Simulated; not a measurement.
TiSi64 at 4 levels of theory: results, times and hardware

The system is a supercell of composition TiSi64 with a charge of +2 per cell. A run at the HSE06 level (65 atoms, 1×1×1 shifted k mesh) took 63 s, on one NVIDIA H100 GPU and 2 threads of an AMD EPYC 7R13 (Zen 3).

Cell: 65 atoms, edges of 10.866 Å, angles of 90°, 19.74 Å³ per atom. Single points with forces, populations and analysis of states, run with an electronic-structure code. Settings: a 1×1×1 shifted k mesh; no spin polarisation; symmetry off. Each one ran with one NVIDIA H100 GPU and 2 threads of an AMD EPYC 7R13 (Zen 3).

Method  Basis        Gap (eV)  Largest force (eV/Å)  Wall time
LDA     PAW, 420 eV  0.17      0.123                 12 s
PBE     PAW, 420 eV  0.19      0.071                 21 s
r²SCAN  PAW, 500 eV  0.29      0.091                 23 s
HSE06   PAW, 420 eV  0.82      0.104                 63 s

No ratio to PBE is drawn for r²SCAN or HSE06, because of different settings or a GPU on a shared host. From PBE to HSE06 the gap goes from 0.19 to 0.82 eV.

The HSE06 run was launched with:
    dft run in.yaml --threads 2 --pin off --max-ram 30400MiB --runs-dir r --events-out ev --progress --plain --backend cuda --devices 0, --max-vram 18GiB

Each time is the wall time of a single run on a shared host, where other jobs can slow it. Other jobs may have used the GPU too. The times of the program are those of a development build of December 2026. Gaps lie between the cell's highest filled and lowest empty level on the k mesh. Results belong to these settings; their convergence is not shown here.
